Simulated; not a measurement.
# The cost of calculations on Sn5Si2

Sn5Si2 has 7 atoms, and is taken here as neutral and with spin multiplicity 1. A run at the CCSD(T)/def2-SVP level (166 basis functions) needed 2.1 min, on 4 threads of an Arm Neoverse V2, building on an earlier run.

Neighbour distances: Sn–Sn 3.02 to 3.19 Å, Sn–Si 2.76 to 2.95 Å, Si–Si 2.47 Å. Single points, computed with an electronic-structure code. Settings: no search from other starts. Each one ran with 4 threads of an Arm Neoverse V2.

| Method | Basis | Energy (hartree) | Correlation energy (hartree) | HOMO–LUMO gap (eV) | Dipole (D) | Wall time | Notes |
| --- | --- | --- | --- | --- | --- | --- | --- |
| PBE-D4 | def2-TZVP (324 functions) | −1650.50009 | – | 1.63 | – | 7.5 s | core potential; started from an earlier run |
| revPBE-D4 | def2-TZVP (324 functions) | −1650.91678 | – | 1.64 | – | 7.5 s | core potential; started from an earlier run |
| r²SCAN-D4 | def2-TZVP (324 functions) | −1651.10574 | – | 1.82 | – | 18 s | core potential; started from an earlier run |
| HF | STO-3G (153 functions) | −30387.70131 | – | 7.42 | – | 8.0 s |  |
| CAM-B3LYP-D4 | def2-TZVP (324 functions) | −1650.61678 | – | 4.59 | – | 28 s | core potential; started from an earlier run |
| HSE06-D4 | def2-TZVP (324 functions) | −1650.54748 | – | 2.20 | – | 22 s | core potential; started from an earlier run |
| PBE0-D4 | def2-TZVP (324 functions) | −1650.56437 | – | 2.88 | 1.07 | 36 s | core potential; started from an earlier run; also forces |
| MP2 | def2-TZVP (324 functions) | −1646.66936 | −1.90698 | – | – | 24 s | 30 frozen orbitals; core potential; started from an earlier run |
| RPA@PBE | def2-TZVP (324 functions) | −1647.15574 | −2.48703 | – | – | 33 s | 30 frozen orbitals; core potential; started from an earlier run |
| CCSD(T) | def2-SVP (166 functions) | −1645.32830 | −0.79631 | – | – | 2.1 min | 30 frozen orbitals; core potential; started from an earlier run |

No ratio to PBE-D4/def2-TZVP is drawn for the higher levels, because of different settings or a start from an earlier run.

The CCSD(T)/def2-SVP run was launched with `dft run in.yaml --threads 4 --pin off --events-out ev --progress --plain --max-ram 4787MiB`.

Times are wall-clock times, each measured once on a host shared with other jobs, which makes it rough. The program was a development build of December 2026, and later builds may differ in speed. Results belong to these settings; their convergence is not shown here.
